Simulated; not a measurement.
# What PBE and PBE-QIDH cost for Hf2S3

Hf2S3 has 5 atoms, and is taken here with a charge of +1 and with spin multiplicity 2. A run at the PBE-QIDH/def2-SVP level (118 basis functions) finished in 13 s, on 4 threads of an Intel Xeon Platinum 8259CL (Cascade Lake). Every run below took under a minute.

Neighbour distances: Hf–Hf 2.55 Å, Hf–S 2.44 Å. Single points, run with an electronic-structure code. Settings: unrestricted; no search from other starts; core potential.
- PBE-D4 (def2-TZVP, 191 functions; started from an earlier run): 6.0 s on 4 threads of an Arm Neoverse V1; energy −1290.17334 hartree
- r²SCAN-D4 (def2-TZVP, 191 functions; started from an earlier run): 14 s on 4 threads of an Arm Neoverse V1; energy −1290.59296 hartree
- PBE0-D4 (def2-TZVP, 191 functions): 10 s on 4 threads of an Arm Neoverse V1; energy −1290.18642 hartree
- PBE-QIDH (def2-SVP, 118 functions; 15 frozen orbitals; also forces): 13 s on 4 threads of an Intel Xeon Platinum 8259CL (Cascade Lake); energy −1289.20161 hartree

No ratio to PBE-D4/def2-TZVP is drawn for r²SCAN-D4/def2-TZVP, PBE0-D4/def2-TZVP or PBE-QIDH/def2-SVP, because of different hardware or settings or a start from an earlier run.

The PBE-QIDH/def2-SVP run was launched with `dft run in.yaml --threads 4 --pin off --events-out ev --progress --plain --max-ram 4787MiB`.

Times are wall-clock times, each measured once on a shared host, where other jobs can slow it. The program was a development build of December 2026, and later builds may differ in speed. The results hold for the settings shown, and need not be converged.
